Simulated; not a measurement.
# What PBE and CCSD(T) cost for C2H7BZn

C2H7BZn has 11 atoms, and is taken here as neutral and with spin multiplicity 1. A run at the CCSD(T)/def2-TZVPP level (255 basis functions) finished in 2.5 min, on 4 threads of an Arm Neoverse V2. Every run below took under five minutes.

Neighbour distances include: Zn–C 2.06 Å, Zn–B 2.36 Å, C–C 1.51 Å, B–C 1.49 Å. Single points, computed with an electronic-structure code. Each run used 4 threads of an Arm Neoverse V2.

| Method | Basis | Energy (hartree) | Correlation energy (hartree) | HOMO–LUMO gap (eV) | Dipole (D) | Wall time | Notes |
| --- | --- | --- | --- | --- | --- | --- | --- |
| PBE-D4 | def2-TZVPP (255 functions) | −1884.25264 | – | 4.08 | 1.72 | 2.8 s | also forces |
| r²SCAN-D4 | def2-TZVPP (255 functions) | −1884.59395 | – | 4.51 | 1.69 | 5.5 s | also forces |
| B3LYP-D4 | def2-TZVPP (255 functions) | −1884.75382 | – | 5.52 | 1.62 | 6.0 s | also forces |
| PBE0-D4 | def2-TZVPP (255 functions) | −1884.29378 | – | 5.94 | – | 3.4 s |  |
| ωB97X-V | def2-TZVPP (255 functions) | −1884.47860 | – | 10.06 | – | 8.5 s |  |
| B2PLYP | def2-TZVPP (255 functions) | −1884.28742 | – | – | – | 6.5 s | 12 frozen orbitals |
| MP2 | def2-QZVPP (481 functions) | −1883.38578 | −1.04421 | – | – | 28 s | 12 frozen orbitals |
| CCSD(T) | def2-TZVPP (255 functions) | −1883.30273 | −1.00750 | – | – | 2.5 min | 12 frozen orbitals |

With matching settings and hardware, r²SCAN-D4/def2-TZVPP took about 2.0 times as long as PBE-D4/def2-TZVPP, and B3LYP-D4/def2-TZVPP about 2.2 times. No ratio to PBE-D4/def2-TZVPP is drawn for the other higher levels, since the runs differ in settings.

The CCSD(T)/def2-TZVPP run was launched with `dft run in.yaml --threads 4 --pin off --events-out ev --progress --plain --max-ram 10444MiB`.

Times are wall-clock times, each measured once on a shared host, where other jobs can slow it. The times of the program are those of a development build of December 2026. Unless noted, its times include a search for a lower state from other starts. Results belong to these settings; their convergence is not shown here.
